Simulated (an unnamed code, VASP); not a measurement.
# How long does r²SCAN take for ZnSb2O4?

The system is a crystal of composition ZnSb2O4. A relaxation of cell and atoms at the r²SCAN+rVV10 level (7 atoms, 4×6×4 k mesh) finished in 79 s in the unnamed code, on 4 threads of an Arm Neoverse V2.

Starting cell: 7 atoms, space group P2/m, edges of 5.791, 3.540 and 5.260 Å, angles of 90°, 104.2° and 90°, 14.93 Å³ per atom. Relaxation of cell and atoms, computed with the unnamed code. Settings: plane waves to 500 eV with PAW; a 4×6×4 k mesh; no spin polarisation. r²SCAN+rVV10 took 79 s on 4 threads of an Arm Neoverse V2. Result: relaxed volume 14.65 Å³/atom, no gap.

The cell is the same as at the start above. Single point with forces and stress, computed with VASP 6.6.1. Settings: plane waves to 600 eV with PAW (O, Sb, Zn); a 4×6×4 k mesh; no spin polarisation; PBEsol. Result: no gap, pressure −0.5 GPa, largest force 0.137 eV/Å.

The r²SCAN+rVV10 run was launched with `dft run input.yaml --threads 4 --pin off --max-ram 4608MiB --backend cpu --events-out ev --progress --plain --runs-dir out`.

Each time is the wall time of a single run on a host shared with other jobs, which makes it rough. The unnamed code was a development build of December 2026, and later builds may differ in speed. The results hold for the settings shown, and need not be converged.
